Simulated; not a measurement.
# Timings for CH7BSSi: BLYP, CCSD(T) and more

CH7BSSi (SMILES CBS[SiH3]) has 11 atoms, and is taken here as neutral and with spin multiplicity 1. A run at the CCSD(T)/def2-TZVPP level (244 basis functions) finished in 7.6 min, on 2 threads of an Arm Neoverse V1.

Neighbour distances include: Si–S 2.15 Å, B–S 1.79 Å, B–C 1.56 Å, Si–H 1.48 Å. Single points, computed with an electronic-structure code. Each one ran with 2 threads of an Arm Neoverse V1.

| Method | Basis | Energy (hartree) | Correlation energy (hartree) | HOMO–LUMO gap (eV) | Dipole (D) | Wall time | Notes |
| --- | --- | --- | --- | --- | --- | --- | --- |
| BLYP-D4 | def2-TZVPP (244 functions) | −754.90546 | – | 4.81 | – | 3.5 s |  |
| revPBE-D4 | def2-TZVPP (244 functions) | −754.81156 | – | 4.86 | – | 3.2 s |  |
| B97M-V | def2-TZVPP (244 functions) | −754.78239 | – | 5.45 | – | 13 s |  |
| r²SCAN-D4 | def2-TZVPP (244 functions) | −754.84539 | – | 5.37 | 0.64 | 7.0 s | also forces |
| HSE06-D4 | def2-TZVPP (244 functions) | −754.57819 | – | 6.09 | – | 5.5 s |  |
| PBE0-D4 | def2-TZVPP (244 functions) | −754.59768 | – | 6.87 | – | 4.8 s |  |
| r²SCANh-D4 | def2-TZVPP (244 functions) | −754.84115 | – | 6.11 | – | 8.0 s |  |
| B2PLYP | def2-TZVPP (244 functions) | −754.62370 | – | – | – | 8.0 s | 12 frozen orbitals |
| MP2 | def2-QZVPP (464 functions) | −753.83963 | −0.62661 | – | – | 33 s | 12 frozen orbitals |
| RPA@PBE | def2-TZVPP (244 functions) | −754.19721 | −1.05802 | – | – | 7.5 s | 12 frozen orbitals |
| CCSD(T) | def2-TZVPP (244 functions) | −753.85959 | −0.66981 | – | – | 7.6 min | 12 frozen orbitals |

At the same numerical settings on the same kind of machine, B2PLYP/def2-TZVPP took about 2.3 times as long as BLYP-D4/def2-TZVPP, RPA@PBE/def2-TZVPP about 2.2 times and CCSD(T)/def2-TZVPP about 130 times. No ratio to BLYP-D4/def2-TZVPP is drawn for r²SCAN-D4/def2-TZVPP or MP2/def2-QZVPP, since the runs differ in settings.

The CCSD(T)/def2-TZVPP run was launched with `dft run in.yaml --threads 2 --pin off --events-out ev --progress --plain --max-ram 4352MiB`.

Each time is the wall time of a single run on a shared host, where other jobs can slow it. The program was a development build of December 2026, and later builds may differ in speed. Unless noted, its times include a search for a lower state from other starts. Results belong to these settings; their convergence is not shown here.
